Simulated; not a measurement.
# C2H11AlGeSi: results and run times by method

C2H11AlGeSi (SMILES [CH3][AlH][CH]([SiH3])[GeH3]) has 16 atoms, and is taken here as neutral and with spin multiplicity 1. A run at the CCSD(T)/def2-SVP level (151 basis functions) took 72 s, on 2 threads of an Intel Xeon at 2.5 GHz (Skylake/Cascade Lake). Every run below took under five minutes.

Neighbour distances include: Ge–C 1.97 Å, Si–C 1.87 Å, Al–C 1.95 to 1.96 Å, Ge–H 1.54 Å. Single points, computed with an electronic-structure code. Each run used 2 threads of an Intel Xeon at 2.5 GHz (Skylake/Cascade Lake).

| Method | Basis | Energy (hartree) | Correlation energy (hartree) | Wall time | Notes |
| --- | --- | --- | --- | --- | --- |
| MP2 | def2-TZVPP (348 functions) | −2689.24043 | −0.83386 | 43 s | 21 frozen orbitals |
| CCSD(T) | def2-SVP (151 functions) | −2688.65722 | −0.78874 | 72 s | 21 frozen orbitals |

No ratio is drawn from the two times, since the runs differ in settings.

Another geometry was used too. Neighbour distances include: Ge–C 1.97 Å, Si–C 1.90 Å, Al–C 1.98 to 1.99 Å, Ge–H 1.50 to 1.51 Å. Single point, run with an electronic-structure code. Settings: def2-SVP (151 functions); no search from other starts. r²SCAN-D4 took 6.0 s on 2 threads of an Intel Xeon at 2.5 GHz (Skylake/Cascade Lake). Result: energy −2691.14656 hartree, HOMO–LUMO gap 5.14 eV.

The CCSD(T)/def2-SVP run was launched with `dft run input.yaml --threads 2 --pin off --max-ram 5220MiB --events-out events.jsonl --progress --plain --runs-dir runs`.

Times are wall-clock times, each measured once on a host shared with other jobs, which makes it rough. The program was a development build of December 2026, and later builds may differ in speed. Unless noted, its times include a search for a lower state from other starts. The results hold for the settings shown, and need not be converged.
